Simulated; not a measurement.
# What PBE and HSE06 cost for CdSi47C48H

The system is a supercell of composition CdSi47C48H. A run at the HSE06 level (97 atoms, 1×1×1 shifted k mesh) needed 9.7 min, on 8 threads of an Arm Neoverse V2, building on an earlier run.

Cell: 97 atoms, edges of 10.718, 10.718 and 10.129 Å, angles of 90°, 90° and 120°, 10.39 Å³ per atom. Single points with forces, run with an electronic-structure code. Settings: spin-polarised; total moment held. Each run used 8 threads of an Arm Neoverse V2.
- PBE (plane waves to 420 eV with PAW (an earlier set); 2×2×2 shifted mesh; started from an earlier run; also populations, field gradients and analysis of states): 1.9 min; gap 0.08 eV, largest force 0.054 eV/Å, net moment 1.00 μB
- r²SCAN (plane waves to 500 eV with PAW (an earlier set); 1×1×1 shifted mesh): 59 s; gap 0.31 eV, largest force 0.444 eV/Å, net moment 1.00 μB
- HSE06 (plane waves to 420 eV with PAW (an earlier set); 1×1×1 shifted mesh; started from an earlier run; also populations, field gradients and analysis of states): 9.7 min; largest force 0.297 eV/Å

No ratio to PBE is drawn for r²SCAN or HSE06, since the runs differ in settings. At one k point in this cell, the results of HSE06 may be off.

The HSE06 run was launched with `dft run input.yaml --threads 8 --pin off --max-ram 19783MiB --backend cpu --events-out ev --progress --plain --runs-dir out`.

Each time is the wall time of a single run on a host shared with other jobs, which makes it rough. The times of the program are those of a development build of December 2026. With spin, its times can include a search for a lower state. Gaps lie between the cell's highest filled and lowest empty level on the k mesh. The results hold for the settings shown, and need not be converged.
